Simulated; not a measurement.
# CH2O2S2: results and run times by method

CH2O2S2 (SMILES OC1(O)SS1) has 7 atoms, and is taken here as neutral and with spin multiplicity 1. A run at the CCSD(T)/def2-TZVPP level (205 basis functions) took 2.0 min, on 2 threads of an Intel Xeon at 2.5 GHz.

Neighbour distances: S–S 2.10 Å, C–S 1.79 to 1.84 Å, C–O 1.35 to 1.37 Å, O–H 0.96 to 0.97 Å. Single points, run with an electronic-structure code. Each one ran with 2 threads of an Intel Xeon at 2.5 GHz.

| Method | Basis | Energy (hartree) | Correlation energy (hartree) | HOMO–LUMO gap (eV) | Dipole (D) | Wall time | Notes |
| --- | --- | --- | --- | --- | --- | --- | --- |
| LDA | def2-TZVPP (205 functions) | −982.09196 | – | 2.13 | – | 2.7 s |  |
| BLYP-D4 | def2-TZVPP (205 functions) | −986.20365 | – | 2.19 | – | 4.6 s |  |
| B97M-V | def2-TZVPP (205 functions) | −985.97583 | – | 2.73 | – | 13 s |  |
| r²SCAN-D4 | def2-TZVPP (205 functions) | −986.08140 | – | 2.56 | 2.09 | 8.0 s | also forces |
| BHLYP-D4 | def2-TZVPP (205 functions) | −986.12050 | – | 6.49 | – | 7.5 s |  |
| HSE06-D4 | def2-TZVPP (205 functions) | −985.73123 | – | 3.58 | – | 5.5 s |  |
| PBE0-D4 | def2-TZVPP (205 functions) | −985.75434 | – | 4.36 | – | 6.5 s |  |
| B2PLYP | def2-TZVPP (205 functions) | −985.84178 | – | – | – | 11 s | 13 frozen orbitals |
| MP2 | def2-QZVPP (371 functions) | −984.98109 | −1.06543 | – | – | 39 s | 13 frozen orbitals |
| RPA@PBE | def2-TZVPP (205 functions) | −985.34945 | −1.52842 | – | – | 9.0 s | 13 frozen orbitals |
| CCSD(T) | def2-TZVPP (205 functions) | −984.94008 | −1.05527 | – | – | 2.0 min | 13 frozen orbitals |

On like hardware and at like settings, B2PLYP/def2-TZVPP took about 4.0 times as long as LDA/def2-TZVPP, RPA@PBE/def2-TZVPP about 3.3 times and CCSD(T)/def2-TZVPP about 43 times. No ratio to LDA/def2-TZVPP is drawn for r²SCAN-D4/def2-TZVPP or MP2/def2-QZVPP, since the runs differ in settings.

The CCSD(T)/def2-TZVPP run was launched with `dft run in.yaml --threads 2 --pin off --events-out ev --progress --plain --max-ram 4352MiB`.

Times are wall-clock times, each measured once on a host shared with other jobs, which makes it rough. The program was a development build of December 2026, and later builds may differ in speed. Unless noted, its times include a search for a lower state from other starts. The results hold for the settings shown, and need not be converged.
